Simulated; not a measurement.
# The cost of calculations on ZnBSiCl

ZnBSiCl has 4 atoms, and is taken here as neutral and with spin multiplicity 1. A run at the r²SCAN-D4/def2-SVP level (81 basis functions) needed 4.8 s, on 1 thread of an AMD EPYC (Zen 3).

Neighbour distances: Zn–Cl 2.56 Å, Zn–B 1.98 Å, Si–Cl 2.47 Å, B–Si 1.83 Å. Single points, run with an electronic-structure code. Each run used 1 thread of an AMD EPYC (Zen 3).
- r²SCAN-D4 (def2-SVP, 81 functions; no search from other starts): 4.8 s; energy −2553.21791 hartree
- HF (STO-3G, 41 functions): 6.6 s; energy −2521.73686 hartree

No ratio is drawn from the two times, since the runs differ in settings.

The r²SCAN-D4/def2-SVP run was launched with `dft run input.yaml --threads 1 --pin off --max-ram 2610MiB --events-out events.jsonl --progress --plain --runs-dir runs`.

Times are wall-clock times, each measured once on a host shared with other jobs, which makes it rough. The times of the program are those of a development build of December 2026. Unless noted, its times include a search for a lower state from other starts. Results belong to these settings; their convergence is not shown here.
